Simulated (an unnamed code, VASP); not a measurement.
# OsIBr: results and run times by method

The system is a slab of composition OsIBr. A run at the HSE06 level (3 atoms, 6×6×1 k mesh) finished in 3.4 min in the unnamed code, on 4 threads of an Arm Neoverse V1.

Cell: 3 atoms, edges of 3.753, 3.753 and 30.912 Å, angles of 90°, 90° and 120°. Single points with forces, stress and bands on a path, run with the unnamed code. Settings: no spin polarisation. Hardware for each run: 4 threads of an Arm Neoverse V1.

| Method | Basis | k mesh | Gap (eV) | Largest force (eV/Å) | Wall time | Notes |
| --- | --- | --- | --- | --- | --- | --- |
| PBE | PAW, 420 eV | 12×12×1 | 0.59 | 0.191 | 9.3 s |  |
| r²SCAN | PAW, 500 eV | 12×12×1 | 0.87 | 0.005 | 16 s |  |
| HF | PAW, 420 eV | 6×6×1 | 7.68 | 2.842 | 3.7 min | also fields on a grid |
| HSE06 | PAW, 420 eV | 6×6×1 | 1.60 | 0.287 | 3.4 min |  |
| PBE0 | PAW, 420 eV | 6×6×1 | 2.31 | 0.361 | 2.8 min |  |

No ratio to PBE is drawn for r²SCAN, HSE06 or PBE0, since the runs differ in settings.

The cell is the same as above. Single points with forces and stress, computed with VASP 6.6.1. Settings: plane waves to 520 eV with PAW (Br, I, Os); no spin polarisation.

| Method | k mesh | Gap (eV) | Largest force (eV/Å) | Notes |
| --- | --- | --- | --- | --- |
| PBE | 12×12×1 | 0.59 | 0.180 | also fields on a grid |
| r²SCAN | 12×12×1 | 0.86 | 0.009 | also fields on a grid |
| PBE0 | 6×6×1 | 2.32 | 0.346 |  |

The gap is 0.27 eV wider with r²SCAN than with PBE.

The starting cell is the same as above. Relaxation of the atoms and part of the cell, run with the unnamed code. Settings: plane waves to 420 eV with PAW; a 6×6×1 k mesh; no spin polarisation. HSE06 took 9.1 min on 4 threads of an Arm Neoverse V1. Result: gap 1.63 eV.

Another structure of this composition, at the start: 3 atoms, edges of 3.947, 3.947 and 30.419 Å, angles of 90°, 90° and 120°. Relaxations of the atoms and part of the cell, run with the unnamed code. Settings: a 6×6×1 k mesh; no spin polarisation. Each one ran with 4 threads of an Arm Neoverse V2.

| Method | Basis | Gap (eV) | Wall time |
| --- | --- | --- | --- |
| LDA | PAW, 420 eV | 1.46 | 11 s |
| r²SCAN | PAW, 500 eV | 1.90 | 31 s |

No cost ratio is given, since the runs differ in settings.

The HSE06 (single point) run was launched with `dft run input.yaml --threads 4 --pin off --max-ram 5529MiB --backend cpu --events-out ev --progress --plain --runs-dir out`.

Each time is the wall time of a single run on a host shared with other jobs, which makes it rough. The unnamed code was a development build of December 2026, and later builds may differ in speed. Gaps lie between the cell's highest filled and lowest empty level on the k mesh. The results hold for the settings shown, and need not be converged.
